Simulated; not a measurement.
# The cost of calculations on AlNH4S

AlNH4S (SMILES [NH2+]1[AlH2-][S]1) has 7 atoms, and is taken here as neutral and with spin multiplicity 1. A run at the CCSD(T)/def2-TZVP level (129 basis functions) finished in 5.4 s, on 2 threads of an Arm Neoverse V2. Every run below took under ten seconds.

Neighbour distances include: Al–S 2.21 Å, N–S 1.85 Å, Al–N 2.00 Å, Al–H 1.53 Å. Single points, computed with an electronic-structure code. Hardware for each run: 2 threads of an Arm Neoverse V2.

| Method | Basis | Energy (hartree) | Wall time | Notes |
| --- | --- | --- | --- | --- |
| r²SCAN-D4 | def2-SVP (70 functions) | −697.46527 | 0.94 s | no search from other starts |
| HF | STO-3G (27 functions) | −688.28006 | 0.08 s |  |

No ratio is drawn from the two times, since the runs differ in settings.

Another geometry was used too. Neighbour distances include: Al–S 2.25 Å, N–S 1.83 Å, Al–N 1.98 Å, Al–H 1.58 Å. Single point, computed with an electronic-structure code. Settings: def2-TZVP (129 functions). CCSD(T) (11 frozen orbitals) took 5.4 s on 2 threads of an Arm Neoverse V2. Result: energy −696.81248 hartree, correlation energy −0.52115 hartree.

The CCSD(T)/def2-TZVP run was launched with `dft run input.yaml --threads 2 --pin off --max-ram 4350MiB --events-out events.jsonl --progress --plain --runs-dir runs`.

Each time is the wall time of a single run on a host shared with other jobs, which makes it rough. The program was a development build of December 2026, and later builds may differ in speed. Unless noted, its times include a search for a lower state from other starts. Results belong to these settings; their convergence is not shown here.
